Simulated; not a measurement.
# What PBE and HSE06 cost for Zn4S3O

The system is a periodic cell of composition Zn4S3O. A run at the HSE06 level (16 atoms, 4×4×4 k mesh) finished in 6.0 min, on 8 threads of an Intel Xeon Platinum 8559C (Emerald Rapids). Every run below took under ten minutes.

Starting cell: 16 atoms, space group P1, edges of 6.374, 7.036 and 7.360 Å, angles of 105.2°, 90° and 116.9°, 17.58 Å³ per atom. Relaxations of cell and atoms, run with an electronic-structure code. Settings: a 4×4×4 k mesh; no spin polarisation.
- LDA (plane waves to 420 eV with PAW (an earlier set)): 88 s on 8 threads of an Arm Neoverse V2; relaxed volume 16.48 Å³/atom, gap 1.17 eV
- PBE (plane waves to 420 eV with PAW (an earlier set)): 75 s on 8 threads of an Arm Neoverse V2; relaxed volume 17.91 Å³/atom, gap 1.18 eV
- r²SCAN (plane waves to 500 eV with PAW (an earlier set)): 3.4 min on 8 threads of an Arm Neoverse V1; relaxed volume 17.32 Å³/atom, gap 1.71 eV

No ratio to PBE is drawn for r²SCAN, since the runs differ in hardware and settings.

Another cell: 16 atoms, space group P1, edges of 6.259, 6.960 and 7.335 Å, angles of 105.2°, 90.2° and 116.6°, 17.06 Å³ per atom. Single point with forces, stress, bands on a path and fields on a grid, run with an electronic-structure code. Settings: plane waves to 420 eV with PAW; a 4×4×4 k mesh; no spin polarisation. HSE06 took 6.0 min on 8 threads of an Intel Xeon Platinum 8559C (Emerald Rapids). Result: gap 2.51 eV, pressure 3.0 GPa, largest force 0.105 eV/Å.

The HSE06 run was launched with `dft run input.yaml --threads 8 --pin off --max-ram 24576MiB --backend cpu --events-out ev --progress --plain --runs-dir out`.

Times are wall-clock times, each measured once on a host shared with other jobs, which makes it rough. The program was a development build of December 2026, and later builds may differ in speed. Gaps are read on the k mesh, which can miss the band edges. Results belong to these settings; their convergence is not shown here.
